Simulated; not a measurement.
What PBE and RPA@PBE cost for Mo4

Mo4 has 4 atoms, and is taken here with a charge of +1 and with spin multiplicity 2. A run at the RPA@PBE/def2-TZVP level (160 basis functions) took 7.0 s, on 4 threads of an Intel Xeon Platinum 8488C (Sapphire Rapids), building on an earlier run. Every run below took under a minute.

Neighbour distances: Mo–Mo 2.11 to 2.63 Å. Single points, run with an electronic-structure code. Settings: unrestricted; no search from other starts. Hardware for each run: 4 threads of an Intel Xeon Platinum 8488C (Sapphire Rapids).

Method     Basis                      Energy (hartree)  Correlation energy (hartree)  Wall time  Notes
LDA        def2-TZVP (160 functions)  −272.11124        –                             1.7 s      core potential; started from an earlier run
PBE-D4     def2-TZVP (160 functions)  −272.69426        –                             6.0 s      core potential; started from an earlier run
r²SCAN-D4  def2-TZVP (160 functions)  −272.65788        –                             19 s       core potential; started from an earlier run
HF         STO-3G (108 functions)     −15743.74264      –                             10 s
B3LYP-D4   def2-TZVP (160 functions)  −272.59061        –                             15 s       core potential; started from an earlier run
BHLYP-D4   def2-TZVP (160 functions)  −271.94951        –                             16 s       core potential; started from an earlier run
ωB97M-V    def2-TZVP (160 functions)  −272.04118        –                             52 s       core potential; started from an earlier run
MP2        def2-TZVP (160 functions)  −271.23961        −1.41805                      4.8 s      no frozen orbitals; core potential; started from an earlier run
RPA@PBE    def2-TZVP (160 functions)  −271.95449        −2.53948                      7.0 s      no frozen orbitals; core potential; started from an earlier run

No ratio to PBE-D4/def2-TZVP is drawn for the higher levels, because of a start from an earlier run. ⟨S²⟩ of the unrestricted determinant reaches 8.23, against 0.75 for a pure spin state.

The RPA@PBE/def2-TZVP run was launched with:
    dft run in.yaml --threads 4 --pin off --events-out ev --progress --plain --max-ram 3916MiB

Each time is the wall time of a single run on a host shared with other jobs, which makes it rough. The times of the program are those of a development build of December 2026. The results hold for the settings shown, and need not be converged.
